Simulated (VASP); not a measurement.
# Rb3Na: results and run times by method

The system is a crystal of composition Rb3Na. A relaxation of cell and atoms at the r²SCAN-D4 level (4 atoms, 4×4×4 k mesh) needed 18 min in VASP, with 1 MPI rank on an Intel Xeon Platinum 8375C (Ice Lake).

Starting cell: 4 atoms, space group Pm-3m, edges of 6.761 Å, angles of 90°, 77.25 Å³ per atom. Relaxations of cell and atoms, run with VASP 6.6.1. Settings: plane waves to 600 eV with PAW (Na_pv, Rb_sv); no spin polarisation.
- LDA (4×4×4 mesh): 6.7 min with 1 MPI rank on an Intel Xeon Platinum 8488C (Sapphire Rapids); relaxed volume 64.33 Å³/atom, no gap
- PBEsol (6×6×6 mesh): 7.6 min with 1 MPI rank on an Intel Xeon; relaxed volume 71.99 Å³/atom, no gap
- r²SCAN-D4 (4×4×4 mesh): 18 min with 1 MPI rank on an Intel Xeon Platinum 8375C (Ice Lake); relaxed volume 76.35 Å³/atom, no gap

No ratio to LDA is drawn for r²SCAN-D4, since the runs differ in hardware and settings. The cell relaxes to 76.35 Å³ per atom with r²SCAN-D4, against 64.33 with LDA. The time of r²SCAN-D4 includes a first step with PBE, which took 57 s.

Each step of the r²SCAN-D4 run was launched with `mpirun -np 1 vasp_std > vasp.out`.

Each time is the wall time of a single run on a host shared with other jobs, which makes it rough. Results belong to these settings; their convergence is not shown here.
